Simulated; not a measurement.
# SnSiPH7F: results and run times by method

SnSiPH7F (SMILES [F][SnH]([SiH3])[PH3+]) has 11 atoms, and is taken here with a charge of +1 and with spin multiplicity 1. A run at the r²SCAN-D4/def2-SVP level (111 basis functions) needed 1.6 s, on 2 threads of an Intel Xeon Platinum 8375C (Ice Lake). Every run below took under ten seconds.

Neighbour distances include: Sn–P 2.80 Å, Sn–Si 2.79 Å, Sn–F 2.02 Å, Sn–H 1.84 Å. Single points, computed with an electronic-structure code. Each run used 2 threads of an Intel Xeon Platinum 8375C (Ice Lake).

| Method | Basis | Energy (hartree) | HOMO–LUMO gap (eV) | Wall time | Notes |
| --- | --- | --- | --- | --- | --- |
| r²SCAN-D4 | def2-SVP (111 functions) | −948.61872 | 3.55 | 1.6 s | no search from other starts; core potential |
| HF | STO-3G (57 functions) | −6687.74064 | – | 0.52 s |  |

No ratio is drawn from the two times, since the runs differ in settings.

The r²SCAN-D4/def2-SVP run was launched with `dft run input.yaml --threads 2 --pin off --max-ram 4350MiB --events-out events.jsonl --progress --plain --runs-dir runs`.

Times are wall-clock times, each measured once on a shared host, where other jobs can slow it. The program was a development build of December 2026, and later builds may differ in speed. Unless noted, its times include a search for a lower state from other starts. Results belong to these settings; their convergence is not shown here.
